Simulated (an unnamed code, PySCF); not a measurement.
# C6H8 at 4 levels of theory: results, times and hardware

C6H8 (SMILES C#CC(C)=CC) has 14 atoms, and is taken here as neutral and with spin multiplicity 1. A run at the CCSD(T)/def2-SVP level (124 basis functions) took 29 s in the unnamed code, on 2 threads of an Arm Neoverse V1.

Neighbour distances: C–C 1.22 to 1.51 Å, C–H 1.07 to 1.10 Å. Single points, run with the unnamed code. Each run used 2 threads of an Arm Neoverse V1.

| Method | Basis | Energy (hartree) | Correlation energy (hartree) | Wall time | Notes |
| --- | --- | --- | --- | --- | --- |
| MP2 | def2-TZVPP (298 functions) | −232.84653 | −0.97622 | 13 s | 6 frozen orbitals |
| CCSD(T) | def2-SVP (124 functions) | −232.51191 | −0.89561 | 29 s | 6 frozen orbitals |

No cost ratio is given, since the runs differ in settings.

Another geometry was used too. Neighbour distances: C–C 1.21 to 1.50 Å, C–H 1.07 to 1.10 Å. NMR calculation, run with PySCF 2.14.0 (with in-house routines). Settings: pcSseg-1 (142 functions); density fitting; continuum solvent, tetrahydrofuran; PBE0. Result: mean C shielding 104.7 ppm, mean H shielding 28.61 ppm, HOMO–LUMO gap 6.16 eV.

Another geometry was used too. Neighbour distances: C–C 1.20 to 1.50 Å, C–H 1.05 to 1.09 Å. Single point, run with the unnamed code. Settings: def2-SVP (124 functions); no search from other starts. r²SCAN-D4 took 2.5 s on 2 threads of an Arm Neoverse V1. Result: energy −233.04850 hartree.

The CCSD(T)/def2-SVP run was launched with `dft run input.yaml --threads 2 --pin off --max-ram 4350MiB --events-out events.jsonl --progress --plain --runs-dir runs`.

Times are wall-clock times, each measured once on a shared host, where other jobs can slow it. The unnamed code was a development build of December 2026, and later builds may differ in speed. Unless noted, its times include a search for a lower state from other starts. Results belong to these settings; their convergence is not shown here.
